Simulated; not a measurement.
CH3F2NZn at 2 levels of theory: results, times and hardware

CH3F2NZn has 8 atoms, and is taken here as neutral and with spin multiplicity 1. A run at the r²SCAN-D4/def2-SVP level (102 basis functions) needed 1.9 s, on 2 threads of an Intel Xeon at 2.7 GHz. Every run below took under ten seconds.

Neighbour distances include: Zn–F 1.77 Å, Zn–C 2.19 Å, C–F 1.34 Å, C–N 1.28 Å. Single points, run with an electronic-structure code. Each one ran with 2 threads of an Intel Xeon at 2.7 GHz.

Method     Basis                     Energy (hartree)  Wall time  Notes
r²SCAN-D4  def2-SVP (102 functions)  −2073.09759       1.9 s      no search from other starts
HF         STO-3G (41 functions)     −2046.09042       3.3 s

No ratio is drawn from the two times, since the runs differ in settings.

The r²SCAN-D4/def2-SVP run was launched with:
    dft run input.yaml --threads 2 --pin off --max-ram 4350MiB --events-out events.jsonl --progress --plain --runs-dir runs

Times are wall-clock times, each measured once on a shared host, where other jobs can slow it. The program was a development build of December 2026, and later builds may differ in speed. Unless noted, its times include a search for a lower state from other starts. Results belong to these settings; their convergence is not shown here.
